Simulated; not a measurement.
# What PBE and r²SCAN cost for Ta3Au

The system is a crystal of composition Ta3Au. A relaxation of cell and atoms at the r²SCAN level (4 atoms, 12×12×12 k mesh) finished in 52 s, on 1 thread of a virtual AMD Turin (Zen 5).

Starting cell: 4 atoms, space group Pm-3m, edges of 4.129 Å, angles of 90°, 17.59 Å³ per atom. Relaxations of cell and atoms, computed with an electronic-structure code. Settings: a 12×12×12 k mesh; no spin polarisation.

| Method | Basis | Relaxed volume (Å³/atom) | Gap (eV) | Wall time | Hardware |
| --- | --- | --- | --- | --- | --- |
| PBE | PAW, 420 eV | 17.93 | none | 58 s | 1 thread, Arm Neoverse V1 |
| r²SCAN | PAW, 500 eV | 17.63 | none | 52 s | 1 thread, virtual AMD Turin (Zen 5) |

No cost ratio is given, since the runs differ in hardware and settings.

The r²SCAN run was launched with `dft run input.yaml --threads 1 --pin off --max-ram 3072MiB --backend cpu --events-out ev --progress --plain --runs-dir out`.

Each time is the wall time of a single run on a host shared with other jobs, which makes it rough. The times of the program are those of a development build of December 2026. The results hold for the settings shown, and need not be converged.
